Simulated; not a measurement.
# Si4H7: results and run times by method

Si4H7 (SMILES [SiH2]=[Si+][SiH2][SiH3]) has 11 atoms, and is taken here with a charge of +1 and with spin multiplicity 1. A run at the r²SCAN-D4/def2-SVP level (107 basis functions) finished in 1.3 s, on 2 threads of an Intel Xeon Platinum 8375C (Ice Lake). Every run below took under ten seconds.

Neighbour distances: Si–Si 2.27 to 2.39 Å, Si–H 1.46 to 1.48 Å. Single points, run with an electronic-structure code. Each run used 2 threads of an Intel Xeon Platinum 8375C (Ice Lake).

| Method | Basis | Energy (hartree) | HOMO–LUMO gap (eV) | Wall time | Notes |
| --- | --- | --- | --- | --- | --- |
| r²SCAN-D4 | def2-SVP (107 functions) | −1161.31886 | 1.27 | 1.3 s | no search from other starts |
| HF | STO-3G (43 functions) | −1146.24316 | – | 0.26 s |  |

No ratio is drawn from the two times, since the runs differ in settings.

The r²SCAN-D4/def2-SVP run was launched with `dft run input.yaml --threads 2 --pin off --max-ram 4350MiB --events-out events.jsonl --progress --plain --runs-dir runs`.

Each time is the wall time of a single run on a shared host, where other jobs can slow it. The times of the program are those of a development build of December 2026. Unless noted, its times include a search for a lower state from other starts. The results hold for the settings shown, and need not be converged.
